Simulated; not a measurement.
GeNH2Cl: results and run times by method

GeNH2Cl has 5 atoms, and is taken here with a charge of +1 and with spin multiplicity 2. A run at the CCSD(T)/def2-TZVPP level (149 basis functions) needed 60 s, on 4 threads of an AMD EPYC 7R43 (Zen 3). Every run below took under five minutes.

Neighbour distances: Ge–Cl 2.21 Å, Ge–N 1.81 Å, N–H 1.01 Å. Single points, run with an electronic-structure code. Settings: unrestricted. Hardware for each run: 4 threads of an AMD EPYC 7R43 (Zen 3).

Method     Basis                       Energy (hartree)  Correlation energy (hartree)  Wall time  Notes
PBE-D4     def2-TZVPP (149 functions)  −2592.35015       –                             3.6 s
r²SCAN-D4  def2-TZVPP (149 functions)  −2592.83714       –                             6.0 s
B3LYP-D4   def2-TZVPP (149 functions)  −2592.97432       –                             7.0 s
PBE0-D4    def2-TZVPP (149 functions)  −2592.43116       –                             3.0 s
ωB97M-V    def2-TZVPP (149 functions)  −2592.74577       –                             15 s
B2PLYP     def2-TZVPP (149 functions)  −2592.36642       –                             10 s       15 frozen orbitals
MP2        def2-QZVPP (276 functions)  −2591.18049       −0.86841                      43 s       15 frozen orbitals
CCSD(T)    def2-TZVPP (149 functions)  −2590.88691       −0.63286                      60 s       15 frozen orbitals

No ratio to PBE-D4/def2-TZVPP is drawn for the higher levels, because of different settings or searches for a lower state. The T1 diagnostic reaches 0.046, so coupled cluster is less dependable here than usual.

The CCSD(T)/def2-TZVPP run was launched with:
    dft run in.yaml --threads 4 --pin off --events-out ev --progress --plain --max-ram 10444MiB

Each time is the wall time of a single run on a host shared with other jobs, which makes it rough. The program was a development build of December 2026, and later builds may differ in speed. Unless noted, its times include a search for a lower state from other starts. Results belong to these settings; their convergence is not shown here.
